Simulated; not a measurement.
# The cost of calculations on Al3H2

Al3H2 has 5 atoms, and is taken here with a charge of −1 and with spin multiplicity 1. A run at the CCSD(T)/def2-TZVPD level (147 basis functions) took 5.5 s, on 4 threads of an Arm Neoverse V1, building on an earlier run. Every run below took under ten seconds.

Neighbour distances: Al–Al 2.50 to 2.78 Å, Al–H 1.60 Å. Single points, computed with an electronic-structure code. Hardware for each run: 4 threads of an Arm Neoverse V1.

| Method | Basis | Energy (hartree) | Correlation energy (hartree) | HOMO–LUMO gap (eV) | Wall time | Notes |
| --- | --- | --- | --- | --- | --- | --- |
| PBE-D4 | def2-TZVPD (147 functions) | −728.10722 | – | 0.89 | 1.2 s | no search from other starts; started from an earlier run |
| r²SCAN-D4 | def2-TZVPD (147 functions) | −728.42374 | – | 1.10 | 2.6 s | no search from other starts; started from an earlier run |
| HSE06 | 6-31G (43 functions) | −728.05701 | – | – | 1.4 s | no search from other starts |
| PBE0-D4 | def2-TZVPD (147 functions) | −728.16637 | – | 2.06 | 1.4 s |  |
| CCSD(T) | def2-TZVPD (147 functions) | −727.18374 | −0.30035 | – | 5.5 s | 15 frozen orbitals; no search from other starts; started from an earlier run |

No ratio to PBE-D4/def2-TZVPD is drawn for the higher levels, because of different settings or a start from an earlier run. The highest filled level lies above zero in at least one run, where the extra charge is then held only by the finite basis.

The CCSD(T)/def2-TZVPD run was launched with `dft run in.yaml --threads 4 --pin off --events-out ev --progress --plain --max-ram 3916MiB`.

Each time is the wall time of a single run on a host shared with other jobs, which makes it rough. The program was a development build of December 2026, and later builds may differ in speed. Unless noted, its times include a search for a lower state from other starts. The results hold for the settings shown, and need not be converged.
